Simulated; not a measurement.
# The cost of calculations on SiNH6OCl

SiNH6OCl has 10 atoms, and is taken here as neutral and with spin multiplicity 1. A geometry optimisation at the PBE0-D4/def2-SVP level (94 basis functions) took 24 s, on 2 threads of an Intel Xeon Platinum 8488C (Sapphire Rapids).

Neighbour distances at the start include: Si–Cl 2.11 Å, Si–O 1.65 Å, Si–H 1.48 to 1.49 Å, O–H 0.96 Å. No bond of normal length joins SiH3OCl and NH3, which come within 2.03 Å. Geometry optimisation, computed with an electronic-structure code. Settings: def2-SVP (94 functions). PBE0-D4 took 24 s on 2 threads of an Intel Xeon Platinum 8488C (Sapphire Rapids). Result: energy −882.60876 hartree, dipole 1.17 D.

Neighbour distances at the start include: Si–Cl 2.08 Å, Si–O 1.68 Å, Si–H 1.47 to 1.49 Å, O–H 0.96 Å. No bond of normal length joins SiH3OCl and NH3, which come within 2.21 Å. Geometry optimisation, run with an electronic-structure code. Settings: def2-SVP (94 functions). r²SCAN-D4 took 27 s on 4 threads of an Arm Neoverse V2. Result: energy −882.90542 hartree, dipole 3.99 D.

The PBE0-D4 run was launched with `dft run input.yaml --threads 2 --pin off --max-ram 3072MiB --backend cpu --events-out ev --progress --plain --runs-dir out`.

Times are wall-clock times, each measured once on a shared host, where other jobs can slow it. The program was a development build of December 2026, and later builds may differ in speed. Unless noted, its times include a search for a lower state from other starts. The results hold for the settings shown, and need not be converged.
